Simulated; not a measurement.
# AlH3O2 at 2 levels of theory: results, times and hardware

AlH3O2 has 6 atoms, and is taken here with a charge of −1 and with spin multiplicity 2. A run at the PBE0/def2-TZVPD level (150 basis functions) needed 2.1 s, on 2 threads of an Arm Neoverse V2.

Neighbour distances: Al–O 1.69 Å, Al–H 1.57 Å, O–H 0.95 Å. Single point, computed with an electronic-structure code. Settings: cc-pVDZ (61 functions); unrestricted. ωB97 took 2.3 s on 4 threads of an Intel Xeon 6975P-C (Granite Rapids). Result: energy −394.66059 hartree.

Another geometry was used too. Neighbour distances: Al–O 1.70 Å, Al–H 1.57 Å, O–H 0.96 Å. Single point, run with an electronic-structure code. Settings: def2-TZVPD (150 functions); unrestricted; no search from other starts. PBE0 took 2.1 s on 2 threads of an Arm Neoverse V2. Result: energy −394.57093 hartree.

The PBE0/def2-TZVPD run was launched with `dft run input.yaml --threads 2 --pin off --max-ram 5220MiB --events-out events.jsonl --progress --plain --runs-dir runs`.

Times are wall-clock times, each measured once on a host shared with other jobs, which makes it rough. The program was a development build of December 2026, and later builds may differ in speed. Unless noted, its times include a search for a lower state from other starts. Results belong to these settings; their convergence is not shown here.
